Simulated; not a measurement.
CHFGaZn at 2 levels of theory: results, times and hardware

CHFGaZn (SMILES [F][Ga+][CH-][Zn]) has 5 atoms, and is taken here as neutral and with spin multiplicity 2. A run at the r²SCAN-D4/def2-SVP level (96 basis functions) finished in 4.2 s, on 2 threads of an Arm Neoverse V2.

Neighbour distances: Ga–F 1.96 Å, Ga–C 2.24 Å, Zn–C 1.98 Å, C–H 1.12 Å. Single points, computed with an electronic-structure code. Settings: unrestricted. Hardware for each run: 2 threads of an Arm Neoverse V2.

Method     Basis                    Energy (hartree)  Wall time  Notes
r²SCAN-D4  def2-SVP (96 functions)  −3842.02243       4.2 s      no search from other starts
HF         STO-3G (47 functions)    −3794.38710       29 s

No cost ratio is given, since the runs differ in settings. ⟨S²⟩ of the unrestricted determinant reaches 2.79, against 0.75 for a pure spin state.

The r²SCAN-D4/def2-SVP run was launched with:
    dft run input.yaml --threads 2 --pin off --max-ram 4350MiB --events-out events.jsonl --progress --plain --runs-dir runs

Each time is the wall time of a single run on a host shared with other jobs, which makes it rough. The times of the program are those of a development build of December 2026. Unless noted, its times include a search for a lower state from other starts. The results hold for the settings shown, and need not be converged.
